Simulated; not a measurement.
# The cost of calculations on Ga4As3N

The system is a crystal of composition Ga4As3N. A run at the r²SCAN level (8 atoms, 6×4×4 k mesh) needed 24 s, on 4 threads of an Arm Neoverse V1.

Cell: 8 atoms, space group Amm2, edges of 3.809, 6.605 and 6.605 Å, angles of 70.7°, 90° and 90°, 19.61 Å³ per atom. Single points with forces, stress and bands on a path, run with an electronic-structure code. Settings: a 6×4×4 k mesh; no spin polarisation. Each one ran with 4 threads of an Arm Neoverse V1.
- PBE (plane waves to 420 eV with PAW): 25 s; no gap, pressure 3.2 GPa, largest force 0.147 eV/Å
- r²SCAN (plane waves to 500 eV with PAW; also fields on a grid): 24 s; no gap, pressure 0.0 GPa, largest force 0.003 eV/Å

No cost ratio is given, since the runs differ in settings.

Starting cell: 8 atoms, space group Amm2, edges of 3.855, 6.700 and 6.700 Å, angles of 70.7°, 90° and 90°, 20.42 Å³ per atom. Relaxation of cell and atoms, computed with an electronic-structure code. Settings: plane waves to 500 eV with PAW; a 6×4×4 k mesh; no spin polarisation. r²SCAN took 72 s on 4 threads of an Arm Neoverse V1. Result: relaxed volume 19.61 Å³/atom, no gap.

The r²SCAN (single point) run was launched with `dft run input.yaml --threads 4 --pin off --max-ram 6451MiB --backend cpu --events-out ev --progress --plain --runs-dir out`.

Times are wall-clock times, each measured once on a host shared with other jobs, which makes it rough. The program was a development build of December 2026, and later builds may differ in speed. Results belong to these settings; their convergence is not shown here.
